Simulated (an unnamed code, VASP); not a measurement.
# Timings for CsGaH4: r²SCAN

The system is a periodic cell of composition CsGaH4. A relaxation of cell and atoms at the r²SCAN+rVV10 level (6 atoms, 6×6×6 k mesh) finished in 59 min in VASP, with 1 MPI rank on an Intel Xeon.

Starting cell: 6 atoms, edges of 5.211 Å, angles of 118.1°, 118.1° and 93.3°, 17.12 Å³ per atom. Relaxation of cell and atoms, computed with VASP 6.6.1. Settings: plane waves to 550 eV with PAW (Cs_sv, Ga_d, H); a 6×6×6 k mesh; no spin polarisation. r²SCAN+rVV10 took 59 min with 1 MPI rank on an Intel Xeon. Result: relaxed volume 17.92 Å³/atom, no gap.

The time of r²SCAN+rVV10 includes a first relaxation with PBE, which took 16 min.

Starting cell: 6 atoms, space group I4, edges of 5.658 Å, angles of 98.9°, 98.9° and 133.7°, 20.06 Å³ per atom. Relaxation of cell and atoms, run with the unnamed code. Further output: fields on a grid. Settings: plane waves to 420 eV with PAW; a 6×6×6 k mesh; no spin polarisation; PBEsol. Result: relaxed volume 17.12 Å³/atom, no gap.

Each step of the r²SCAN+rVV10 run was launched with `mpirun -np 1 vasp_std > vasp.out`.

Times are wall-clock times, each measured once on a host shared with other jobs, which makes it rough. Results belong to these settings; their convergence is not shown here.
